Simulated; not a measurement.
# What PBE and PBE0 cost for NiBr2

NiBr2 has 3 atoms, and is taken here with a charge of +1 and with spin multiplicity 2. A run at the PBE0-D4/def2-TZVP level (141 basis functions) finished in 11 s, on 4 threads of an Arm Neoverse V1, building on an earlier run.

Neighbour distances: Ni–Br 2.17 Å. Single points, computed with an electronic-structure code. Settings: def2-TZVP (141 functions); unrestricted; no search from other starts; started from an earlier run. Hardware for each run: 4 threads of an Arm Neoverse V1.

| Method | Energy (hartree) | Wall time |
| --- | --- | --- |
| PBE-D4 | −6655.37505 | 8.5 s |
| r²SCAN-D4 | −6656.32544 | 43 s |
| PBE0-D4 | −6655.51912 | 11 s |

No ratio to PBE-D4 is drawn for r²SCAN-D4 or PBE0-D4, because of a start from an earlier run. ⟨S²⟩ of the unrestricted determinant reaches 1.43, against 0.75 for a pure spin state.

The PBE0-D4 run was launched with `dft run in.yaml --threads 4 --pin off --events-out ev --progress --plain --max-ram 3916MiB`.

Each time is the wall time of a single run on a shared host, where other jobs can slow it. The times of the program are those of a development build of December 2026. Results belong to these settings; their convergence is not shown here.
